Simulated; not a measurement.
# How long does r²SCAN take for SnSiH4O?

SnSiH4O has 7 atoms, and is taken here as neutral and with spin multiplicity 1. A run at the r²SCAN-D4/def2-SVP level (78 basis functions) took 2.3 s, on 1 thread of an Arm Neoverse V1. Every run below took under ten seconds.

Neighbour distances: Sn–Si 2.67 Å, Si–O 1.64 Å, Sn–H 1.88 Å, O–H 0.96 Å. No bond of normal length joins SnSiH2O, H and H, which come within 0.79 Å. Single points, computed with an electronic-structure code. Each run used 1 thread of an Arm Neoverse V1.
- r²SCAN-D4 (def2-SVP, 78 functions; no search from other starts; core potential): 2.3 s; energy −581.20029 hartree
- HF (STO-3G, 45 functions): 0.64 s; energy −6324.89994 hartree

No ratio is drawn from the two times, since the runs differ in settings.

The r²SCAN-D4/def2-SVP run was launched with `dft run input.yaml --threads 1 --pin off --max-ram 2610MiB --events-out events.jsonl --progress --plain --runs-dir runs`.

Each time is the wall time of a single run on a host shared with other jobs, which makes it rough. The program was a development build of December 2026, and later builds may differ in speed. Unless noted, its times include a search for a lower state from other starts. Results belong to these settings; their convergence is not shown here.
